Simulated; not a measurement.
# What PBE and PBE0 cost for TaSi3NH10O3

TaSi3NH10O3 has 18 atoms, and is taken here with a charge of −1 and with spin multiplicity 2. A run at the PBE0-D4/def2-TZVPD level (419 basis functions) took 20 s, on one NVIDIA H100 GPU and 2 threads of an AMD EPYC 7R13 (Zen 3). Every run below took under a minute.

Neighbour distances include: Ta–O 1.93 Å, Ta–N 1.79 Å, Si–O 1.69 Å, Si–H 1.50 to 1.51 Å. Single points, run with an electronic-structure code. Settings: def2-TZVPD (419 functions); unrestricted; no search from other starts; core potential. Each one ran with one NVIDIA H100 GPU and 2 threads of an AMD EPYC 7R13 (Zen 3).
- PBE-D4 (started from an earlier run): 13 s; energy −1211.69539 hartree
- revPBE-D4 (started from an earlier run): 16 s; energy −1212.23624 hartree
- PBE0-D4: 20 s; energy −1211.71995 hartree

No ratio to PBE-D4 is drawn for PBE0-D4, since the runs differ in settings. The highest filled level lies above zero in at least one run, where the extra charge is then held only by the finite basis.

The PBE0-D4 run was launched with `dft run in.yaml --threads 2 --pin off --events-out ev --progress --plain --max-ram 32768MiB --backend cuda --devices 0, --max-vram 18GiB`.

Each time is the wall time of a single run on a shared host, where other jobs can slow it. Other jobs may have used the GPU too. The program was a development build of December 2026, and later builds may differ in speed. The results hold for the settings shown, and need not be converged.
